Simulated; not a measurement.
# What PBE and r²SCAN cost for HfTe2

The system is a crystal of composition HfTe2. A relaxation of cell and atoms at the r²SCAN level (6 atoms, 4×4×4 k mesh) took 2.4 min, on 1 thread of a virtual AMD Turin (Zen 5).

Starting cell: 6 atoms, space group P4_2/nmc, edges of 4.620, 4.620 and 6.720 Å, angles of 90°, 23.90 Å³ per atom. Relaxation of cell and atoms, run with an electronic-structure code. Settings: plane waves to 500 eV with PAW; a 4×4×4 k mesh; no spin polarisation. r²SCAN took 2.4 min on 1 thread of a virtual AMD Turin (Zen 5). Result: relaxed volume 30.16 Å³/atom, no gap.

Starting cell: 6 atoms, space group P4_2/nmc, edges of 4.996, 4.996 and 7.275 Å, angles of 90°, 30.26 Å³ per atom. Relaxation of cell and atoms, run with an electronic-structure code. Settings: plane waves to 420 eV with PAW; an 8×8×6 k mesh; no spin polarisation. PBE took 2.8 min on 1 thread of an Arm Neoverse V2. Result: relaxed volume 30.25 Å³/atom, no gap.

The r²SCAN run was launched with `dft run input.yaml --threads 1 --pin off --max-ram 2560MiB --backend cpu --events-out ev --progress --plain --runs-dir out`.

Times are wall-clock times, each measured once on a host shared with other jobs, which makes it rough. The times of the program are those of a development build of December 2026. Results belong to these settings; their convergence is not shown here.
